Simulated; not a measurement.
# CH7ClFNSi2: results and run times by method

CH7ClFNSi2 (SMILES N[SiH](CF)[SiH2]Cl) has 13 atoms, and is taken here as neutral and with spin multiplicity 1. A geometry optimisation at the PBE0-D4/STO-3G level (49 basis functions) finished in 28 s, on 1 thread of an Arm Neoverse V1. Every run below took under five minutes.

Neighbour distances at the start include: Si–Cl 2.07 Å, Si–Si 2.32 Å, Si–N 1.70 Å, Si–C 1.83 Å. Geometry optimisations, run with an electronic-structure code.
- PBE-D4 (def2-SVP, 131 functions): 61 s on 2 threads of an Arm Neoverse V1; energy −1234.97818 hartree, dipole 0.59 D
- r²SCAN-D4 (STO-3G, 49 functions): 85 s on 1 thread of an Arm Neoverse V1; energy −1221.67122 hartree, dipole 2.23 D
- PBE0-D4 (STO-3G, 49 functions; no search from other starts): 28 s on 1 thread of an Arm Neoverse V1; energy −1221.25504 hartree, dipole 2.26 D

No ratio to PBE-D4/def2-SVP is drawn for r²SCAN-D4/STO-3G or PBE0-D4/STO-3G, since the runs differ in hardware and settings.

The PBE0-D4/STO-3G run was launched with `dft run input.yaml --threads 1 --pin off --max-ram 2048MiB --backend cpu --events-out ev --progress --plain --runs-dir out`.

Times are wall-clock times, each measured once on a host shared with other jobs, which makes it rough. The program was a development build of December 2026, and later builds may differ in speed. Unless noted, its times include a search for a lower state from other starts. Results belong to these settings; their convergence is not shown here.
